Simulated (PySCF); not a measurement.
# How long does PBE0 take for C7H7FO2Si?

C7H7FO2Si (SMILES CC1=C([SiH3])C(=O)C=C(F)C1=O) has 18 atoms, and is taken here as neutral and with spin multiplicity 1. A run at the PBE0/def2-SVP level (193 basis functions) needed 14 s in PySCF, on 1 thread of an AMD EPYC 7B13 (Zen 3).

Neighbour distances include: Si–C 1.91 Å, C–F 1.34 Å, C–O 1.21 to 1.22 Å, C–C 1.33 to 1.49 Å. NMR calculation, run with PySCF 2.14.0 (with in-house routines). Settings: pcSseg-1 (229 functions); density fitting; continuum solvent, chloroform. B97-2 took 38 s on 1 thread of an AMD EPYC 7B13 (Zen 3). Result: mean C shielding 45.1 ppm, mean H shielding 28.00 ppm, HOMO–LUMO gap 3.98 eV.

The geometry is the same as above. Single point, computed with PySCF 2.14.0 (with in-house routines). Settings: def2-SVP (193 functions); density fitting; continuum solvent, chloroform. PBE0 took 14 s on 1 thread of an AMD EPYC 7B13 (Zen 3). Result: energy −809.53430 hartree, HOMO–LUMO gap 4.27 eV, dipole 1.32 D.

Each time is the wall time of a single run on a shared host, where other jobs can slow it. The results hold for the settings shown, and need not be converged.
